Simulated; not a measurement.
The cost of calculations on C4H4BFN2

C4H4BFN2 (SMILES Bc1cc(F)ncn1) has 12 atoms, and is taken here as neutral and with spin multiplicity 1. A run at the CCSD(T)/def2-SVP level (132 basis functions) needed 40 s, on 2 threads of an Intel Xeon at 2.7 GHz.

Neighbour distances include: C–F 1.33 Å, C–N 1.32 to 1.37 Å, C–C 1.41 Å, B–C 1.57 Å. Single points, run with an electronic-structure code. Each run used 2 threads of an Intel Xeon at 2.7 GHz.

Method   Basis                       Energy (hartree)  Correlation energy (hartree)  Wall time  Notes
MP2      def2-TZVPP (304 functions)  −388.28885        −1.34586                      19 s       8 frozen orbitals
CCSD(T)  def2-SVP (132 functions)    −387.66100        −1.16624                      40 s       8 frozen orbitals

No ratio is drawn from the two times, since the runs differ in settings.

Another geometry was used too. Neighbour distances include: C–F 1.34 Å, C–N 1.31 to 1.34 Å, C–C 1.39 to 1.40 Å, B–C 1.57 Å. Single point, computed with an electronic-structure code. Settings: def2-SVP (132 functions); no search from other starts. r²SCAN-D4 took 4.2 s on 2 threads of an Intel Xeon at 2.7 GHz. Result: energy −388.49381 hartree, HOMO–LUMO gap 2.79 eV.

The CCSD(T)/def2-SVP run was launched with:
    dft run input.yaml --threads 2 --pin off --max-ram 5220MiB --events-out events.jsonl --progress --plain --runs-dir runs

Each time is the wall time of a single run on a shared host, where other jobs can slow it. The times of the program are those of a development build of December 2026. Unless noted, its times include a search for a lower state from other starts. Results belong to these settings; their convergence is not shown here.
